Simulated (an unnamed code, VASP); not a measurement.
# What r²SCAN cost for Rb2LiSbBr6

The system is a crystal of composition Rb2LiSbBr6. A relaxation of cell and atoms at the r²SCAN level (10 atoms, 4×4×4 k mesh) finished in 45 s in the unnamed code, on 2 threads of an Arm Neoverse V2.

Starting cell: 10 atoms, space group Fm-3m, edges of 7.877 Å, angles of 60°, 34.56 Å³ per atom. Relaxation of cell and atoms, computed with the unnamed code. Settings: plane waves to 500 eV with PAW; a 4×4×4 k mesh; no spin polarisation. r²SCAN took 45 s on 2 threads of an Arm Neoverse V2. Result: relaxed volume 33.27 Å³/atom, gap 2.63 eV.

The cell is the same as at the start above. Single point with forces and stress, run with VASP 6.6.1. Settings: plane waves to 520 eV with PAW (Br, Li_sv, Rb_sv, Sb); a 3×3×3 k mesh; no spin polarisation. PBEsol result: gap 2.47 eV, largest force 0.114 eV/Å.

The r²SCAN run was launched with `dft run input.yaml --threads 2 --pin off --max-ram 5120MiB --backend cpu --events-out ev --progress --plain --runs-dir out`.

Each time is the wall time of a single run on a shared host, where other jobs can slow it. The unnamed code was a development build of December 2026, and later builds may differ in speed. Gaps are read on the k mesh, which can miss the band edges. Results belong to these settings; their convergence is not shown here.
